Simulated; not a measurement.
# Timings for C5H8F3GaN2: PBE, MP2 and more

C5H8F3GaN2 has 19 atoms, and is taken here as neutral and with spin multiplicity 1. A run at the MP2/def2-SVP level (212 basis functions) finished in 2.0 s, on 4 threads of an AMD EPYC 9R45 (Zen 5), building on an earlier run. Every run below took under a minute.

Neighbour distances include: Ga–F 1.78 to 1.80 Å, Ga–C 2.04 Å, C–N 1.36 to 1.46 Å, C–C 1.37 Å. Single points, computed with an electronic-structure code. Settings: no search from other starts; started from an earlier run. Hardware for each run: 4 threads of an AMD EPYC 9R45 (Zen 5).
- PBE-D4 (def2-TZVP, 406 functions): 2.5 s; energy −2528.70333 hartree, HOMO–LUMO gap 5.10 eV
- B97M-V (def2-TZVP, 406 functions): 8.5 s; energy −2529.14484 hartree, HOMO–LUMO gap 5.45 eV
- r²SCAN-D4 (def2-TZVP, 406 functions): 4.2 s; energy −2529.34290 hartree, HOMO–LUMO gap 5.44 eV
- PBE0-D4 (def2-TZVP, 406 functions; also forces): 8.5 s; energy −2528.75903 hartree, HOMO–LUMO gap 7.13 eV, dipole 10.12 D
- ωB97M-V (def2-TZVP, 406 functions): 11 s; energy −2529.34754 hartree, HOMO–LUMO gap 11.38 eV
- MP2 (def2-SVP, 212 functions; 19 frozen orbitals): 2.0 s; energy −2525.68230 hartree, correlation energy −1.77881 hartree

No ratio to PBE-D4/def2-TZVP is drawn for the higher levels, because of different settings or a start from an earlier run.

The MP2/def2-SVP run was launched with `dft run in.yaml --threads 4 --pin off --events-out ev --progress --plain --max-ram 6963MiB`.

Times are wall-clock times, each measured once on a shared host, where other jobs can slow it. The times of the program are those of a development build of December 2026. The results hold for the settings shown, and need not be converged.
